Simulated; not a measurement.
# Timings for C3H9FSn: r²SCAN, CCSD(T) and more

C3H9FSn (SMILES C[CH2][SnH]([CH3])[F]) has 14 atoms, and is taken here as neutral and with spin multiplicity 1. A run at the CCSD(T)/def2-SVP level (127 basis functions) finished in 55 s, on 2 threads of an Intel Xeon at 2.5 GHz (Skylake/Cascade Lake).

Neighbour distances include: Sn–F 1.96 Å, Sn–C 2.14 to 2.15 Å, C–C 1.52 Å, Sn–H 1.72 Å. Single points, run with an electronic-structure code. Settings: core potential. Hardware for each run: 2 threads of an Intel Xeon at 2.5 GHz (Skylake/Cascade Lake).

| Method | Basis | Energy (hartree) | Correlation energy (hartree) | HOMO–LUMO gap (eV) | Dipole (D) | Wall time | Notes |
| --- | --- | --- | --- | --- | --- | --- | --- |
| PBE0 | def2-SVPD (187 functions) | −433.50567 | – | 7.84 | 3.31 | 20 s | also forces |
| MP2 | def2-TZVPP (300 functions) | −432.86959 | −1.12148 | – | – | 23 s | 8 frozen orbitals |
| CCSD(T) | def2-SVP (127 functions) | −432.29692 | −0.82103 | – | – | 55 s | 8 frozen orbitals |

No ratio to PBE0/def2-SVPD is drawn for MP2/def2-TZVPP or CCSD(T)/def2-SVP, since the runs differ in settings.

Another geometry was used too. Neighbour distances include: Sn–F 1.98 Å, Sn–C 2.19 to 2.21 Å, C–C 1.51 Å, Sn–H 1.73 Å. Single point, computed with an electronic-structure code. Settings: def2-SVP (127 functions); no search from other starts; core potential. r²SCAN-D4 took 5.4 s on 2 threads of an Intel Xeon at 2.5 GHz (Skylake/Cascade Lake). Result: energy −433.67976 hartree.

The CCSD(T)/def2-SVP run was launched with `dft run input.yaml --threads 2 --pin off --max-ram 4350MiB --events-out events.jsonl --progress --plain --runs-dir runs`.

Times are wall-clock times, each measured once on a host shared with other jobs, which makes it rough. The program was a development build of December 2026, and later builds may differ in speed. Unless noted, its times include a search for a lower state from other starts. The results hold for the settings shown, and need not be converged.
